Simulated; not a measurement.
# The cost of calculations on Cu2Te3

Cu2Te3 has 5 atoms, and is taken here as neutral and with spin multiplicity 1. A run at the PBE0-D4/def2-TZVPD level (273 basis functions) took 18 s, on 4 threads of an Intel Xeon Platinum 8488C (Sapphire Rapids). Every run below took under a minute.

Neighbour distances: Te–Te 2.79 Å, Cu–Te 2.48 to 2.55 Å, Cu–Cu 2.51 Å. Single points, computed with an electronic-structure code. Settings: def2-TZVPD (273 functions); no search from other starts; core potential. Each one ran with 4 threads of an Intel Xeon Platinum 8488C (Sapphire Rapids).
- PBE-D4 (started from an earlier run): 7.5 s; energy −4084.82002 hartree
- r²SCAN-D4 (started from an earlier run): 11 s; energy −4085.59132 hartree
- PBE0-D4: 18 s; energy −4084.82909 hartree, HOMO–LUMO gap 0.78 eV

No ratio to PBE-D4 is drawn for r²SCAN-D4 or PBE0-D4, because of different settings or a start from an earlier run.

The PBE0-D4 run was launched with `dft run in.yaml --threads 4 --pin off --events-out ev --progress --plain --max-ram 4787MiB`.

Each time is the wall time of a single run on a shared host, where other jobs can slow it. The times of the program are those of a development build of December 2026. Results belong to these settings; their convergence is not shown here.
